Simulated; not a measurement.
# Timings for AlPH4F2: PBE and B3LYP

AlPH4F2 has 8 atoms, and is taken here as neutral and with spin multiplicity 1. A geometry optimisation at the B3LYP-D4/6-31G* level (76 basis functions) finished in 68 s, on 1 thread of an Arm Neoverse V1. Every run below took under five minutes.

Neighbour distances at the start: Al–F 1.65 Å, P–H 1.42 to 1.43 Å, Al–H 1.56 Å. No bond of normal length joins AlHF2 and PH3, which come within 1.88 Å. Geometry optimisation, computed with an electronic-structure code. Settings: 6-31G* (76 functions). B3LYP-D4 took 68 s on 1 thread of an Arm Neoverse V1. Result: energy −786.00723 hartree, dipole 1.38 D.

Neighbour distances at the start: Al–F 1.66 Å, P–H 1.43 to 1.44 Å, Al–H 1.57 Å. No bond of normal length joins AlHF2 and PH3, which come within 1.88 Å. Geometry optimisation, run with an electronic-structure code. Settings: 6-31G* (76 functions). PBE took 46 s on 1 thread of an AMD EPYC 7R43 (Zen 3). Result: energy −785.45275 hartree, dipole 1.51 D.

The B3LYP-D4 run was launched with `dft run input.yaml --threads 1 --pin off --max-ram 2048MiB --backend cpu --events-out ev --progress --plain --runs-dir out`.

Each time is the wall time of a single run on a host shared with other jobs, which makes it rough. The times of the program are those of a development build of December 2026. Unless noted, its times include a search for a lower state from other starts. Results belong to these settings; their convergence is not shown here.
